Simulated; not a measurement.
# C2H4OS: results and run times by method

C2H4OS (SMILES OC1CS1) has 8 atoms, and is taken here as neutral and with spin multiplicity 1. A run at the CCSD(T)/def2-TZVPP level (191 basis functions) finished in 62 s, on 2 threads of an Arm Neoverse V2.

Neighbour distances include: C–S 1.82 Å, C–O 1.37 Å, C–C 1.47 Å, O–H 0.96 Å. Single points, run with an electronic-structure code. Settings: def2-TZVPP (191 functions). Each run used 2 threads of an Arm Neoverse V2.
- PBE-D4: 2.1 s; energy −551.73766 hartree
- r²SCAN-D4: 4.4 s; energy −551.97281 hartree
- B3LYP-D4: 3.0 s; energy −552.10866 hartree
- PBE0-D4: 2.8 s; energy −551.77564 hartree, HOMO–LUMO gap 6.96 eV
- ωB97M-V: 9.0 s; energy −552.00080 hartree
- CCSD(T) (8 frozen orbitals): 62 s; energy −551.30788 hartree, correlation energy −0.81117 hartree

At the same numerical settings on the same kind of machine, r²SCAN-D4 took about 2.1 times as long as PBE-D4, ωB97M-V about 4.4 times and CCSD(T) about 30 times.

The CCSD(T) run was launched with `dft run in.yaml --threads 2 --pin off --events-out ev --progress --plain --max-ram 4352MiB`.

Times are wall-clock times, each measured once on a host shared with other jobs, which makes it rough. The times of the program are those of a development build of December 2026. Unless noted, its times include a search for a lower state from other starts. Results belong to these settings; their convergence is not shown here.
